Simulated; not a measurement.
# Timings for Ba5HfO2: PBE and r²SCAN

The system is a crystal of composition Ba5HfO2. A run at the r²SCAN level (8 atoms, 12×12×2 k mesh) needed 46 s, on 1 thread of an Intel Xeon 6975P-C (Granite Rapids). Every run below took under five minutes.

Cell: 8 atoms, space group P-3m1, edges of 3.919, 3.919 and 19.994 Å, angles of 90°, 90° and 120°, 33.24 Å³ per atom. Single points with forces and stress, run with an electronic-structure code. Settings: a 12×12×2 k mesh; no spin polarisation. Hardware for each run: 1 thread of an Intel Xeon 6975P-C (Granite Rapids).
- PBE (plane waves to 420 eV with PAW; also bands on a path, DOS, Bader charges, populations and fields on a grid): 1.9 min; no gap, pressure 0.0 GPa, largest force 0.000 eV/Å
- r²SCAN (plane waves to 500 eV with PAW): 46 s; no gap, pressure −0.4 GPa, largest force 0.115 eV/Å

No ratio is drawn from the two times, since the runs differ in settings.

The r²SCAN run was launched with `dft run input.yaml --threads 1 --pin off --max-ram 2560MiB --backend cpu --events-out ev --progress --plain --runs-dir out`.

Times are wall-clock times, each measured once on a host shared with other jobs, which makes it rough. The times of the program are those of a development build of December 2026. Results belong to these settings; their convergence is not shown here.
